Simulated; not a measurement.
# CH7AlClNSi: results and run times by method

CH7AlClNSi (SMILES [NH2][AlH][CH2][SiH2]Cl) has 12 atoms, and is taken here as neutral and with spin multiplicity 1. A run at the CCSD(T)/def2-TZVPP level (286 basis functions) took 2.0 min, on 4 threads of an Intel Xeon Platinum 8488C (Sapphire Rapids). Every run below took under five minutes.

Neighbour distances include: Si–Cl 2.07 Å, Al–N 1.76 Å, Si–C 1.84 Å, Al–C 1.96 Å. Single points, run with an electronic-structure code. Each run used 4 threads of an Intel Xeon Platinum 8488C (Sapphire Rapids).

| Method | Basis | Energy (hartree) | Correlation energy (hartree) | HOMO–LUMO gap (eV) | Dipole (D) | Wall time | Notes |
| --- | --- | --- | --- | --- | --- | --- | --- |
| PBE-D4 | def2-TZVPP (286 functions) | −1088.76729 | – | 4.91 | 0.96 | 2.6 s | also forces |
| r²SCAN-D4 | def2-TZVPP (286 functions) | −1089.23024 | – | 5.54 | 1.03 | 4.2 s | also forces |
| PBE0-D4 | def2-TZVPP (286 functions) | −1088.87069 | – | 7.02 | – | 3.1 s |  |
| ωB97M-V | def2-TZVPP (286 functions) | −1089.25736 | – | 11.01 | 1.05 | 11 s | also forces |
| ωB97X-V | def2-TZVPP (286 functions) | −1089.18627 | – | 11.39 | – | 7.5 s |  |
| B2PLYP | def2-TZVPP (286 functions) | −1088.91626 | – | – | – | 5.5 s | 17 frozen orbitals |
| MP2 | def2-QZVPP (534 functions) | −1087.80394 | −0.84706 | – | – | 23 s | 17 frozen orbitals |
| CCSD(T) | def2-TZVPP (286 functions) | −1087.80006 | −0.87710 | – | – | 2.0 min | 17 frozen orbitals |

At the same numerical settings on the same kind of machine, r²SCAN-D4/def2-TZVPP took about 1.6 times as long as PBE-D4/def2-TZVPP, and ωB97M-V/def2-TZVPP about 4.0 times. No ratio to PBE-D4/def2-TZVPP is drawn for the other higher levels, since the runs differ in settings.

The CCSD(T)/def2-TZVPP run was launched with `dft run in.yaml --threads 4 --pin off --events-out ev --progress --plain --max-ram 10444MiB`.

Times are wall-clock times, each measured once on a shared host, where other jobs can slow it. The times of the program are those of a development build of December 2026. Unless noted, its times include a search for a lower state from other starts. Results belong to these settings; their convergence is not shown here.
